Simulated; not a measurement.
# Timings for CHPS: r²SCAN, CCSD(T) and more

CHPS (SMILES P=C=S) has 4 atoms, and is taken here as neutral and with spin multiplicity 1. A run at the CCSD(T)/def2-TZVPP level (129 basis functions) finished in 3.0 s, on 2 threads of an Arm Neoverse V2. Every run below took under ten seconds.

Neighbour distances: C–S 1.54 Å, C–P 1.65 Å, P–H 1.43 Å. Single points, computed with an electronic-structure code. Each run used 2 threads of an Arm Neoverse V2.

| Method | Basis | Energy (hartree) | Correlation energy (hartree) | HOMO–LUMO gap (eV) | Dipole (D) | Wall time | Notes |
| --- | --- | --- | --- | --- | --- | --- | --- |
| PBE0 | def2-TZVPD (135 functions) | −777.92253 | – | 3.89 | 0.52 | 1.9 s | also forces |
| CCSD(T) | def2-TZVPP (129 functions) | −777.22166 | −0.52698 | – | – | 3.0 s | 11 frozen orbitals |

No cost ratio is given, since the runs differ in settings.

Another geometry was used too. Neighbour distances: C–S 1.56 Å, C–P 1.64 Å, P–H 1.40 Å. Single point, run with an electronic-structure code. Settings: def2-SVP (55 functions); no search from other starts. r²SCAN-D4 took 0.64 s on 2 threads of an Arm Neoverse V2. Result: energy −777.87034 hartree.

The CCSD(T)/def2-TZVPP run was launched with `dft run input.yaml --threads 2 --pin off --max-ram 4350MiB --events-out events.jsonl --progress --plain --runs-dir runs`.

Each time is the wall time of a single run on a host shared with other jobs, which makes it rough. The program was a development build of December 2026, and later builds may differ in speed. Unless noted, its times include a search for a lower state from other starts. Results belong to these settings; their convergence is not shown here.
